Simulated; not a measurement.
# What r²SCAN and CCSD(T) cost for C5H6N2OSi

C5H6N2OSi (SMILES O=Cc1cnc([SiH3])nc1) has 15 atoms, and is taken here as neutral and with spin multiplicity 1. A run at the CCSD(T)/def2-SVP level (160 basis functions) needed 2.0 min, on 2 threads of an Intel Xeon at 2.7 GHz.

Neighbour distances include: Si–C 1.90 Å, C–O 1.20 Å, C–N 1.32 to 1.34 Å, C–C 1.39 to 1.48 Å. Single points, computed with an electronic-structure code. Each one ran with 2 threads of an Intel Xeon at 2.7 GHz.
- MP2 (def2-TZVPP, 374 functions; 13 frozen orbitals): 30 s; energy −667.16508 hartree, correlation energy −1.50528 hartree
- CCSD(T) (def2-SVP, 160 functions; 13 frozen orbitals): 2.0 min; energy −666.45810 hartree, correlation energy −1.32953 hartree

No ratio is drawn from the two times, since the runs differ in settings.

Another geometry was used too. Neighbour distances include: Si–C 1.90 Å, C–O 1.20 Å, C–N 1.32 to 1.33 Å, C–C 1.40 to 1.47 Å. Single point, run with an electronic-structure code. Settings: def2-SVP (160 functions); no search from other starts. r²SCAN-D4 took 3.6 s on 2 threads of an Intel Xeon at 2.7 GHz. Result: energy −667.72504 hartree, HOMO–LUMO gap 2.96 eV.

The CCSD(T)/def2-SVP run was launched with `dft run input.yaml --threads 2 --pin off --max-ram 5220MiB --events-out events.jsonl --progress --plain --runs-dir runs`.

Each time is the wall time of a single run on a host shared with other jobs, which makes it rough. The program was a development build of December 2026, and later builds may differ in speed. Unless noted, its times include a search for a lower state from other starts. The results hold for the settings shown, and need not be converged.
